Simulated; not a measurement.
# What HF and r²SCAN cost for CH5NaOSi2

CH5NaOSi2 has 10 atoms, and is taken here as neutral and with spin multiplicity 1. A run at the r²SCAN-D4/def2-SVP level (104 basis functions) needed 1.9 s, on 2 threads of an Arm Neoverse V2. Every run below took under ten seconds.

Neighbour distances include: Na–Si 2.73 Å, Si–O 1.54 Å, Si–C 1.83 to 1.86 Å, Na–O 2.02 Å. Single points, computed with an electronic-structure code. Each one ran with 2 threads of an Arm Neoverse V2.

| Method | Basis | Energy (hartree) | Wall time | Notes |
| --- | --- | --- | --- | --- |
| r²SCAN-D4 | def2-SVP (104 functions) | −857.16275 | 1.9 s | no search from other starts |
| HF | STO-3G (42 functions) | −845.13786 | 0.16 s |  |

No cost ratio is given, since the runs differ in settings.

The r²SCAN-D4/def2-SVP run was launched with `dft run input.yaml --threads 2 --pin off --max-ram 4350MiB --events-out events.jsonl --progress --plain --runs-dir runs`.

Times are wall-clock times, each measured once on a host shared with other jobs, which makes it rough. The times of the program are those of a development build of December 2026. Unless noted, its times include a search for a lower state from other starts. Results belong to these settings; their convergence is not shown here.
